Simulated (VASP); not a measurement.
Nb2Sb3F at 2 levels of theory: results, times and hardware

The system is a crystal of composition Nb2Sb3F. A run at the r²SCAN level (6 atoms, 8×8×8 k mesh) needed 36 min in VASP, with 1 MPI rank on an Intel Xeon (Emerald Rapids).

Cell: 6 atoms, space group Fmm2, edges of 6.274, 5.305 and 6.829 Å, angles of 60.7°, 47.5° and 71.7°, 24.36 Å³ per atom. Single points with forces and stress, run with VASP 6.6.1. Settings: an 8×8×8 k mesh; no spin polarisation.

Method  Basis                       Gap (eV)  Pressure (GPa)  Largest force (eV/Å)  Wall time  Hardware
PBE     PAW (F, Nb_sv, Sb), 520 eV  none      −0.1            0.051                 7.6 min    1 MPI rank, Intel Xeon Platinum 8488C (Sapphire Rapids)
r²SCAN  PAW (F, Nb_sv, Sb), 660 eV  none      −1.2            0.337                 36 min     1 MPI rank, Intel Xeon (Emerald Rapids)

No cost ratio is given, since the runs differ in hardware and settings. The time of r²SCAN includes a first step with PBE, which took 9.4 min.

Each step of the r²SCAN run was launched with:
    mpirun -np 1 vasp_std > vasp.out

Each time is the wall time of a single run on a shared host, where other jobs can slow it. The results hold for the settings shown, and need not be converged.
